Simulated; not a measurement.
Hf7ZnHO16 at 3 levels of theory: results, times and hardware

The system is a supercell of composition Hf7ZnHO16 with a charge of −1 per cell. A run at the HSE06 level (25 atoms, 1×1×1 shifted k mesh) needed 17 s, on one NVIDIA H100 GPU and 2 threads of an AMD EPYC 7R13 (Zen 3), building on an earlier run. Every run below took under a minute.

Cell: 25 atoms, edges of 7.471, 6.784 and 7.336 Å, angles of 63.8°, 65.7° and 61.7°, 11.36 Å³ per atom. Single points with forces, run with an electronic-structure code. Settings: a 1×1×1 shifted k mesh; no spin polarisation. Hardware for each run: one NVIDIA H100 GPU and 2 threads of an AMD EPYC 7R13 (Zen 3).

Method  Basis                         Gap (eV)  Largest force (eV/Å)  Wall time  Notes
PBE     PAW (an earlier set), 550 eV  4.45      0.015                 7.8 s
r²SCAN  PAW (an earlier set), 500 eV  4.95      0.434                 7.7 s
HSE06   PAW (an earlier set), 420 eV  6.13      0.604                 17 s       started from an earlier run; also populations and analysis of states

No ratio to PBE is drawn for r²SCAN or HSE06, since the runs differ in settings.

Each time is the wall time of a single run on a shared host, where other jobs can slow it. Other jobs may have used the GPU too. The times of the program are those of a development build of December 2026. Gaps lie between the cell's highest filled and lowest empty level on the k mesh. The 1×1×1 mesh is coarse, and a denser one would cost more. Results belong to these settings; their convergence is not shown here.
